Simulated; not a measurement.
# C4H3F3: results and run times by method

C4H3F3 (SMILES FC1C=CC1(F)F) has 10 atoms, and is taken here as neutral and with spin multiplicity 1. A run at the CCSD(T)/def2-TZVPP level (259 basis functions) finished in 69 s, on 4 threads of an Intel Xeon 6975P-C (Granite Rapids). Every run below took under five minutes.

Neighbour distances: C–F 1.34 to 1.37 Å, C–C 1.33 to 1.56 Å, C–H 1.08 to 1.09 Å. Single points, computed with an electronic-structure code. Each one ran with 4 threads of an Intel Xeon 6975P-C (Granite Rapids).

| Method | Basis | Energy (hartree) | Correlation energy (hartree) | HOMO–LUMO gap (eV) | Dipole (D) | Wall time | Notes |
| --- | --- | --- | --- | --- | --- | --- | --- |
| BLYP-D4 | def2-TZVPP (259 functions) | −453.81856 | – | 5.42 | – | 1.2 s |  |
| revPBE-D4 | def2-TZVPP (259 functions) | −453.76912 | – | 5.40 | – | 1.2 s |  |
| B97M-V | def2-TZVPP (259 functions) | −453.78638 | – | 6.07 | – | 4.2 s |  |
| r²SCAN-D4 | def2-TZVPP (259 functions) | −453.67725 | – | 5.90 | 2.93 | 2.5 s | also forces |
| HSE06-D4 | def2-TZVPP (259 functions) | −453.40764 | – | 7.06 | – | 1.9 s |  |
| PBE0-D4 | def2-TZVPP (259 functions) | −453.42840 | – | 7.85 | – | 1.7 s |  |
| ωB97X-V | def2-TZVPP (259 functions) | −453.74797 | – | 12.53 | – | 3.9 s |  |
| B2PLYP | def2-TZVPP (259 functions) | −453.59304 | – | – | – | 3.5 s | 7 frozen orbitals |
| MP2 | def2-QZVPP (489 functions) | −453.16109 | −1.47941 | – | – | 16 s | 7 frozen orbitals |
| RPA@PBE | def2-TZVPP (259 functions) | −453.67723 | −2.09559 | – | – | 3.6 s | 7 frozen orbitals |
| CCSD(T) | def2-TZVPP (259 functions) | −453.10229 | −1.43987 | – | – | 69 s | 7 frozen orbitals |

On like hardware and at like settings, B2PLYP/def2-TZVPP took about 2.9 times as long as BLYP-D4/def2-TZVPP, RPA@PBE/def2-TZVPP about 3.0 times and CCSD(T)/def2-TZVPP about 58 times. No ratio to BLYP-D4/def2-TZVPP is drawn for r²SCAN-D4/def2-TZVPP or MP2/def2-QZVPP, since the runs differ in settings.

The CCSD(T)/def2-TZVPP run was launched with `dft run in.yaml --threads 4 --pin off --events-out ev --progress --plain --max-ram 10444MiB`.

Each time is the wall time of a single run on a host shared with other jobs, which makes it rough. The program was a development build of December 2026, and later builds may differ in speed. Unless noted, its times include a search for a lower state from other starts. The results hold for the settings shown, and need not be converged.
